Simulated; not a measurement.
# How long does revPBE0 take for C2H5BO2?

C2H5BO2 has 10 atoms, and is taken here with a charge of −1 and with spin multiplicity 2. A run at the revPBE0-D4/6-31++G** level (120 basis functions) needed 5.5 s, on 2 threads of an Intel Xeon Platinum 8488C (Sapphire Rapids). Every run below took under ten seconds.

Neighbour distances: C–O 1.21 to 1.43 Å, B–C 1.56 Å, C–H 1.09 Å, B–H 1.19 Å. Single points, run with an electronic-structure code. Each run used 2 threads of an Intel Xeon Platinum 8488C (Sapphire Rapids).

| Method | Basis | Energy (hartree) | Wall time | Notes |
| --- | --- | --- | --- | --- |
| revPBE0-D4 | 6-31++G** (120 functions) | −254.40001 | 5.5 s | unrestricted; density fitting |
| ωB97X | 6-31G* (80 functions) | −254.38988 | 6.0 s | restricted open-shell; also forces |

No ratio is drawn from the two times, since the runs differ in settings.

The revPBE0-D4/6-31++G** run was launched with `dft run in.yaml --threads 2 --pin off --events-out ev --progress --plain --max-ram 4352MiB`.

Each time is the wall time of a single run on a shared host, where other jobs can slow it. The times of the program are those of a development build of December 2026. Unless noted, its times include a search for a lower state from other starts. Results belong to these settings; their convergence is not shown here.
